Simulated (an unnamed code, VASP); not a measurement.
# TiMo17S35 at 3 levels of theory: results, times and hardware

The system is a supercell of composition TiMo17S35 with a charge of +2 per cell. A run at the PBE0 level (53 atoms, 1×1×1 k mesh) finished in 12 min in VASP, on one NVIDIA H100 GPU and 4 MPI ranks on an AMD EPYC 7R13 (Zen 3).

Cell: 53 atoms, edges of 9.367, 9.367 and 12.083 Å, angles of 90°, 90° and 120°, 17.32 Å³ per atom. Single points with forces and stress, run with VASP 6.6.1. Settings: plane waves to 400 eV with PAW (Mo_sv, S, Ti_sv); a 1×1×1 k mesh; no spin polarisation.
- PBE: 14 min with 1 MPI rank on an Intel Xeon Platinum 8259CL (Cascade Lake); largest force 0.022 eV/Å
- PBE0 (PRECFOCK = Fast): 12 min on one NVIDIA H100 GPU and 4 MPI ranks on an AMD EPYC 7R13 (Zen 3); largest force 0.579 eV/Å

No ratio is drawn from the two times, since the runs differ in hardware and settings. The time of PBE0 includes a first step with PBE, which took 2.7 min.

Cell: 53 atoms, edges of 9.367, 9.367 and 12.083 Å, angles of 90°, 90° and 120°, 17.32 Å³ per atom. Its atoms' positions may differ from those above. Single points with forces, run with the unnamed code. Settings: no spin polarisation. Hardware for each run: one NVIDIA H100 GPU and 2 threads of an AMD EPYC 7R13 (Zen 3).
- PBE (plane waves to 420 eV with PAW (an earlier set); 2×2×2 shifted mesh): no gap, largest force 0.528 eV/Å
- r²SCAN (plane waves to 500 eV with PAW (an earlier set); 1×1×1 shifted mesh): gap 0.17 eV, largest force 0.223 eV/Å

Each step of the PBE0 run was launched with `mpirun -np 4 vasp_gam > vasp.out`.

Times are wall-clock times, each measured once on a shared host, where other jobs can slow it. Other jobs may have used the GPU too. The unnamed code was a development build of December 2026. Gaps lie between the cell's highest filled and lowest empty level on the k mesh. The 1×1×1 mesh is coarse, and a denser one would cost more. The results hold for the settings shown, and need not be converged.
